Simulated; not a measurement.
What PBE and HSE06 cost for B16GeN15

The system is a supercell of composition B16GeN15. A run at the HSE06 level (32 atoms, 1×1×1 shifted k mesh) needed 22 s, on 8 threads of an Arm Neoverse V1, building on an earlier run. Every run below took under a minute.

Cell: 32 atoms, edges of 6.277 Å, angles of 109.5°, 5.95 Å³ per atom. Single points with forces, computed with an electronic-structure code. Settings: a 1×1×1 shifted k mesh; spin-polarised; total moment held. Each one ran with 8 threads of an Arm Neoverse V1.

Method  Basis                         Gap (eV)  Largest force (eV/Å)  Net moment (μB)  Wall time  Notes
PBE     PAW (an earlier set), 550 eV  0.54      0.021                 1.00             3.1 s
r²SCAN  PAW (an earlier set), 500 eV  0.92      0.369                 1.00             5.2 s
HSE06   PAW (an earlier set), 420 eV  1.70      0.240                 1.00             22 s       started from an earlier run; also populations, field gradients and analysis of states

No ratio to PBE is drawn for r²SCAN or HSE06, since the runs differ in settings. At one k point in this cell, the results of HSE06 may be off.

The HSE06 run was launched with:
    dft run input.yaml --threads 8 --pin off --max-ram 19783MiB --backend cpu --events-out ev --progress --plain --runs-dir out

Times are wall-clock times, each measured once on a host shared with other jobs, which makes it rough. The times of the program are those of a development build of December 2026. With spin, its times can include a search for a lower state. Gaps lie between the cell's highest filled and lowest empty level on the k mesh. The 1×1×1 mesh is coarse, and a denser one would cost more. Results belong to these settings; their convergence is not shown here.
